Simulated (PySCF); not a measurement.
# What ωB97X-D and PBE0 cost for C5H11GeNO2

C5H11GeNO2 (SMILES CC(=O)OC(C)=N[CH2][GeH3]) has 20 atoms, and is taken here as neutral and with spin multiplicity 1. A run at the PBE0/def2-SVP level (199 basis functions) took 20 s in PySCF, on 1 thread of an Arm Neoverse V1. Every run below took under a minute.

Neighbour distances include: Ge–C 2.00 Å, C–O 1.20 to 1.39 Å, C–N 1.25 to 1.41 Å, C–C 1.50 Å. NMR calculation, run with PySCF 2.14.0 (with in-house routines). Settings: 6-31G* (166 functions); density fitting. ωB97X-D took 43 s on 1 thread of an Arm Neoverse V1. Result: mean C shielding 120.8 ppm, mean H shielding 29.78 ppm, HOMO–LUMO gap 10.27 eV.

The geometry is the same as above. Single point, run with PySCF 2.14.0 (with in-house routines). Settings: def2-SVP (199 functions); density fitting. PBE0 took 20 s on 1 thread of an Arm Neoverse V1. Result: energy −2478.05925 hartree, HOMO–LUMO gap 6.59 eV, dipole 2.51 D.

Times are wall-clock times, each measured once on a host shared with other jobs, which makes it rough. Results belong to these settings; their convergence is not shown here.
